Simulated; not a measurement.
# Na6Pt at 6 levels of theory: results, times and hardware

Na6Pt has 7 atoms, and is taken here with a charge of −1 and with spin multiplicity 4, which need not be its ground state. A run at the MP2/def2-TZVPD level (253 basis functions) took 1.9 min, on 4 threads of an Intel Xeon Platinum 8259CL (Cascade Lake), building on an earlier run.

Neighbour distances: Na–Pt 2.74 to 2.76 Å, Na–Na 3.55 to 4.08 Å. Single points, run with an electronic-structure code. Settings: def2-TZVPD (253 functions); unrestricted; no search from other starts; core potential; started from an earlier run. Each one ran with 4 threads of an Intel Xeon Platinum 8259CL (Cascade Lake).

| Method | Energy (hartree) | Correlation energy (hartree) | Wall time | Notes |
| --- | --- | --- | --- | --- |
| PBE-D4 | −1092.62663 | – | 19 s |  |
| r²SCAN-D4 | −1093.12984 | – | 81 s |  |
| BHLYP-D4 | −1093.03009 | – | 75 s |  |
| CAM-B3LYP-D4 | −1093.11804 | – | 88 s |  |
| PBE0-D4 | −1092.63823 | – | 39 s |  |
| MP2 | −1091.19373 | −1.57039 | 1.9 min | 6 frozen orbitals |

No ratio to PBE-D4 is drawn for the higher levels, because of a start from an earlier run. The highest filled level lies above zero in at least one run, where the extra charge is then held only by the finite basis. ⟨S²⟩ of the unrestricted determinant reaches 4.50, against 3.75 for a pure spin state.

The MP2 run was launched with `dft run in.yaml --threads 4 --pin off --events-out ev --progress --plain --max-ram 8704MiB`.

Each time is the wall time of a single run on a host shared with other jobs, which makes it rough. The times of the program are those of a development build of December 2026. The results hold for the settings shown, and need not be converged.
